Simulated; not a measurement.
# The cost of calculations on GaBSiH6

GaBSiH6 (SMILES [SiH3][BH2-][GaH+]) has 9 atoms, and is taken here as neutral and with spin multiplicity 1. A run at the CCSD(T)/def2-TZVP level (152 basis functions) took 20 s, on 2 threads of an Intel Xeon Platinum 8259CL (Cascade Lake). Every run below took under a minute.

Neighbour distances include: Ga–B 2.21 Å, B–Si 1.98 Å, Ga–H 1.80 Å, Si–H 1.47 to 1.49 Å. Single points, computed with an electronic-structure code. Hardware for each run: 2 threads of an Intel Xeon Platinum 8259CL (Cascade Lake).

| Method | Basis | Energy (hartree) | HOMO–LUMO gap (eV) | Wall time | Notes |
| --- | --- | --- | --- | --- | --- |
| r²SCAN-D4 | def2-SVP (94 functions) | −2242.32943 | 3.78 | 1.6 s | no search from other starts |
| HF | STO-3G (38 functions) | −2214.22454 | – | 0.77 s |  |

No ratio is drawn from the two times, since the runs differ in settings.

Another geometry was used too. Neighbour distances include: Ga–B 1.99 Å, B–Si 2.03 Å, Ga–H 1.58 Å, Si–H 1.50 Å. Single point, run with an electronic-structure code. Settings: def2-TZVP (152 functions). CCSD(T) (15 frozen orbitals) took 20 s on 2 threads of an Intel Xeon Platinum 8259CL (Cascade Lake). Result: energy −2240.84533 hartree, correlation energy −0.52542 hartree.

The CCSD(T)/def2-TZVP run was launched with `dft run input.yaml --threads 2 --pin off --max-ram 4350MiB --events-out events.jsonl --progress --plain --runs-dir runs`.

Times are wall-clock times, each measured once on a shared host, where other jobs can slow it. The program was a development build of December 2026, and later builds may differ in speed. Unless noted, its times include a search for a lower state from other starts. The results hold for the settings shown, and need not be converged.
